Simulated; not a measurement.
# How long does CCSD(T) take for CH5OSi?

CH5OSi (SMILES C[SiH2][O-]) has 8 atoms, and is taken here with a charge of −1 and with spin multiplicity 1. A run at the CCSD(T)/def2-TZVPPD level (210 basis functions) finished in 63 s, on 2 threads of an Arm Neoverse V2. Every run below took under five minutes.

Neighbour distances: Si–O 1.56 Å, Si–C 1.91 Å, Si–H 1.53 Å, C–H 1.10 Å. Single points, computed with an electronic-structure code. Settings: def2-TZVPPD (210 functions). Each one ran with 2 threads of an Arm Neoverse V2.
- PBE-D4: 1.9 s; energy −405.67728 hartree
- r²SCAN-D4: 4.2 s; energy −405.87454 hartree
- B3LYP-D4: 3.0 s; energy −406.00298 hartree
- PBE0-D4: 2.8 s; energy −405.70894 hartree, HOMO–LUMO gap 5.35 eV
- ωB97M-V: 9.5 s; energy −405.88891 hartree
- CCSD(T) (7 frozen orbitals): 63 s; energy −405.30137 hartree, correlation energy −0.62213 hartree

With matching settings and hardware, r²SCAN-D4 took about 2.1 times as long as PBE-D4, ωB97M-V about 4.9 times and CCSD(T) about 32 times.

The CCSD(T) run was launched with `dft run in.yaml --threads 2 --pin off --events-out ev --progress --plain --max-ram 4352MiB`.

Each time is the wall time of a single run on a shared host, where other jobs can slow it. The program was a development build of December 2026, and later builds may differ in speed. Unless noted, its times include a search for a lower state from other starts. Results belong to these settings; their convergence is not shown here.
